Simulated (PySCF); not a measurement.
# C6H3B: results and run times by method

C6H3B (SMILES C#CB(C#C)C#C) has 10 atoms, and is taken here as neutral and with spin multiplicity 1. A run at the CCSD(T)/6-31G* level (104 basis functions) took 68 s in PySCF, on 1 thread of an Intel Xeon at 2.7 GHz. Every run below took under five minutes.

Neighbour distances: C–C 1.21 Å, B–C 1.51 Å, C–H 1.07 Å. Single points, computed with PySCF 2.14.0. Each run used 1 thread of an Intel Xeon at 2.7 GHz.

| Method | Basis | Energy (hartree) | Correlation energy (hartree) | HOMO–LUMO gap (eV) | Wall time | Notes |
| --- | --- | --- | --- | --- | --- | --- |
| HF | def2-SVP (113 functions) | −253.28604 | – | 11.50 | 13 s | also forces |
| B3LYP | 6-31G* (111 functions) | −255.11290 | – | 4.81 | 53 s | Cartesian functions; also forces |
| PBE0 | def2-SVP (113 functions) | −254.59298 | – | 5.24 | 46 s | also forces |
| CCSD(T) | 6-31G* (104 functions) | −254.34782 | −0.87179 | – | 68 s | 7 frozen orbitals |

On like hardware and at like settings, PBE0/def2-SVP took about 3.5 times as long as HF/def2-SVP. No ratio to HF/def2-SVP is drawn for B3LYP/6-31G* or CCSD(T)/6-31G*, since the runs differ in settings.

The CCSD(T)/6-31G* run was launched with `OMP_NUM_THREADS=1 python job.py`.

Times are wall-clock times, each measured once on a host shared with other jobs, which makes it rough. Results belong to these settings; their convergence is not shown here.
